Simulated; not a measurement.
# The cost of calculations on C3H4Si

C3H4Si has 8 atoms, and is taken here as neutral and with spin multiplicity 1. A run at the CCSD(T)/def2-TZVPP level (191 basis functions) needed 37 s, on 2 threads of an Arm Neoverse V2. Every run below took under a minute.

Neighbour distances: Si–C 1.63 to 1.78 Å, C–C 1.21 Å, C–H 1.07 to 1.08 Å, H–H 0.75 Å. No bond of normal length joins C3H2Si and H2, which come within 2.88 Å. Single points, run with an electronic-structure code. Settings: def2-TZVPP (191 functions). Hardware for each run: 2 threads of an Arm Neoverse V2.
- PBE-D4: 1.5 s; energy −405.73157 hartree
- r²SCAN-D4: 3.0 s; energy −405.92875 hartree
- B3LYP-D4: 1.8 s; energy −406.06622 hartree
- PBE0-D4: 1.9 s; energy −405.75277 hartree, HOMO–LUMO gap 3.71 eV
- ωB97M-V: 6.5 s; energy −405.94843 hartree
- CCSD(T) (8 frozen orbitals): 37 s; energy −405.33111 hartree, correlation energy −0.67043 hartree

With matching settings and hardware, r²SCAN-D4 took about 2.0 times as long as PBE-D4, ωB97M-V about 4.3 times and CCSD(T) about 25 times.

The CCSD(T) run was launched with `dft run in.yaml --threads 2 --pin off --events-out ev --progress --plain --max-ram 4352MiB`.

Each time is the wall time of a single run on a host shared with other jobs, which makes it rough. The program was a development build of December 2026, and later builds may differ in speed. Unless noted, its times include a search for a lower state from other starts. The results hold for the settings shown, and need not be converged.
